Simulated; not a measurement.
# Timings for Ge2HF2: r²SCAN, CCSD(T) and more

Ge2HF2 (SMILES [F][Ge+]=[GeH][F]) has 5 atoms, and is taken here with a charge of +1 and with spin multiplicity 1. A run at the CCSD(T)/def2-TZVP level (164 basis functions) took 59 s, on 2 threads of an Intel Xeon Platinum 8259CL (Cascade Lake). Every run below took under five minutes.

Neighbour distances: Ge–Ge 2.86 Å, Ge–F 1.73 to 1.74 Å, Ge–H 1.61 Å. Single points, run with an electronic-structure code. Hardware for each run: 2 threads of an Intel Xeon Platinum 8259CL (Cascade Lake).

| Method | Basis | Energy (hartree) | HOMO–LUMO gap (eV) | Wall time | Notes |
| --- | --- | --- | --- | --- | --- |
| r²SCAN-D4 | def2-SVP (97 functions) | −4353.26141 | 2.53 | 1.3 s | no search from other starts |
| HF | STO-3G (47 functions) | −4299.95211 | – | 0.40 s |  |

No ratio is drawn from the two times, since the runs differ in settings.

Another geometry was used too. Neighbour distances: Ge–Ge 2.93 Å, Ge–F 1.74 to 1.75 Å, Ge–H 1.59 Å. Single point, computed with an electronic-structure code. Settings: def2-TZVP (164 functions). CCSD(T) (20 frozen orbitals) took 59 s on 2 threads of an Intel Xeon Platinum 8259CL (Cascade Lake). Result: energy −4351.03558 hartree, correlation energy −0.97314 hartree.

The CCSD(T)/def2-TZVP run was launched with `dft run input.yaml --threads 2 --pin off --max-ram 4350MiB --events-out events.jsonl --progress --plain --runs-dir runs`.

Times are wall-clock times, each measured once on a host shared with other jobs, which makes it rough. The program was a development build of December 2026, and later builds may differ in speed. Unless noted, its times include a search for a lower state from other starts. The results hold for the settings shown, and need not be converged.
